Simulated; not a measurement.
# C8H6N at 3 levels of theory: results, times and hardware

C8H6N (SMILES C#Cc1ccncc1[CH2+]) has 15 atoms, and is taken here with a charge of +1 and with spin multiplicity 1. A run at the CCSD(T)/def2-SVP level (156 basis functions) finished in 57 s, on 4 threads of an Arm Neoverse V1.

Neighbour distances: C–N 1.30 to 1.35 Å, C–C 1.22 to 1.46 Å, C–H 1.08 to 1.10 Å. Single points, computed with an electronic-structure code. Hardware for each run: 4 threads of an Arm Neoverse V1.
- MP2 (def2-TZVPP, 363 functions; 9 frozen orbitals): 17 s; energy −362.05492 hartree, correlation energy −1.38898 hartree
- CCSD(T) (def2-SVP, 156 functions; 9 frozen orbitals): 57 s; energy −361.51886 hartree, correlation energy −1.25439 hartree

No cost ratio is given, since the runs differ in settings.

Another geometry was used too. Neighbour distances: C–N 1.28 to 1.32 Å, C–C 1.21 to 1.45 Å, C–H 1.05 to 1.08 Å. Single point, run with an electronic-structure code. Settings: def2-SVP (156 functions); no search from other starts. r²SCAN-D4 took 2.4 s on 4 threads of an Arm Neoverse V1. Result: energy −362.33865 hartree.

The CCSD(T)/def2-SVP run was launched with `dft run input.yaml --threads 4 --pin off --max-ram 7830MiB --events-out events.jsonl --progress --plain --runs-dir runs`.

Times are wall-clock times, each measured once on a host shared with other jobs, which makes it rough. The program was a development build of December 2026, and later builds may differ in speed. Unless noted, its times include a search for a lower state from other starts. Results belong to these settings; their convergence is not shown here.
